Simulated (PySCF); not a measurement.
# C4H13BN: results and run times by method

C4H13BN (SMILES C[BH2-]N(C)CC) has 19 atoms, and is taken here with a charge of −1 and with spin multiplicity 1. An NMR calculation at the PBE0/pcSseg-1 level (167 basis functions) needed 22 s in PySCF, on 1 thread of an Arm Neoverse V1. Every run below took under a minute.

Neighbour distances include: C–N 1.42 to 1.43 Å, B–N 1.56 Å, C–C 1.55 Å, B–C 1.66 Å. NMR calculations, computed with PySCF 2.14.0 (with in-house routines). Settings: density fitting. Each run used 1 thread of an Arm Neoverse V1.

| Method | Basis | Mean C shielding (ppm) | Mean H shielding (ppm) | HOMO–LUMO gap (eV) | Wall time | Notes |
| --- | --- | --- | --- | --- | --- | --- |
| PBE0 | pcSseg-1 (167 functions) | 155.9 | 30.15 | 5.54 | 22 s | also field gradients |
| WP04 | IGLO-II (210 functions) | 146.5 | 31.07 | 5.11 | 28 s |  |

No ratio is drawn from the two times, since the runs differ in settings.

Times are wall-clock times, each measured once on a shared host, where other jobs can slow it. Results belong to these settings; their convergence is not shown here.
